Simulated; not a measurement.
CF8O9Si6: results and run times by method

CF8O9Si6 (SMILES FC(F)(F)[Si]12O[Si]3(F)O[Si]4(F)O[Si](F)(O3)O[Si](F)(O[Si](F)(O4)O1)O2) has 24 atoms, and is taken here as neutral and with spin multiplicity 1. A run at the MP2/def2-SVP level (360 basis functions) needed 27 s, on 8 threads of an Arm Neoverse V1, building on an earlier run. Every run below took under five minutes.

Neighbour distances: Si–F 1.59 Å, Si–O 1.64 to 1.65 Å, Si–C 1.90 Å, C–F 1.34 to 1.35 Å. Single points, run with an electronic-structure code. Settings: no search from other starts; started from an earlier run. Hardware for each run: 8 threads of an Arm Neoverse V1.

Method     Basis                      Energy (hartree)  Correlation energy (hartree)  HOMO–LUMO gap (eV)  Dipole (D)  Wall time  Notes
PBE-D4     def2-TZVP (780 functions)  −3250.59687       –                             6.89                –           29 s       density fitting
r²SCAN-D4  def2-SVP (360 functions)   −3249.57966       –                             7.71                –           21 s
B3LYP-D4   def2-SVP (360 functions)   −3250.50610       –                             9.10                0.46        22 s       also forces
PBE0-D4    def2-TZVP (780 functions)  −3250.75070       –                             9.55                –           82 s       density fitting
MP2        def2-SVP (360 functions)   −3243.97730       −3.68289                      –                   –           27 s       48 frozen orbitals

No ratio to PBE-D4/def2-TZVP is drawn for the higher levels, because of different settings or a start from an earlier run.

The MP2/def2-SVP run was launched with:
    dft run in.yaml --threads 8 --pin off --events-out ev --progress --plain --max-ram 19148MiB

Each time is the wall time of a single run on a shared host, where other jobs can slow it. The program was a development build of December 2026, and later builds may differ in speed. The results hold for the settings shown, and need not be converged.
